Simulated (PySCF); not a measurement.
Timings for C8H8O4: PBE and WP04

C8H8O4 (SMILES CC(=O)Oc1cc(C(C)=O)co1) has 20 atoms, and is taken here as neutral and with spin multiplicity 1. An NMR calculation at the WP04/6-31G* level (184 basis functions) took 34 s in PySCF, on 1 thread of an Arm Neoverse V1. Every run below took under a minute.

Neighbour distances: C–O 1.20 to 1.36 Å, C–C 1.36 to 1.51 Å, C–H 1.07 to 1.09 Å. NMR calculation, run with PySCF 2.14.0 (with in-house routines). Settings: 6-31G* (184 functions); density fitting. WP04 took 34 s on 1 thread of an Arm Neoverse V1. Result: mean C shielding 77.1 ppm, mean H shielding 29.30 ppm, HOMO–LUMO gap 4.52 eV.

Neighbour distances: C–O 1.20 to 1.36 Å, C–C 1.36 to 1.51 Å, C–H 1.07 to 1.09 Å. NMR calculation, computed with PySCF 2.14.0 (with in-house routines). Settings: def2-SVP (208 functions); density fitting. PBE took 42 s on 1 thread of an Arm Neoverse V1. Result: mean C shielding 81.4 ppm, mean H shielding 28.25 ppm, HOMO–LUMO gap 3.42 eV.

Times are wall-clock times, each measured once on a shared host, where other jobs can slow it. Results belong to these settings; their convergence is not shown here.
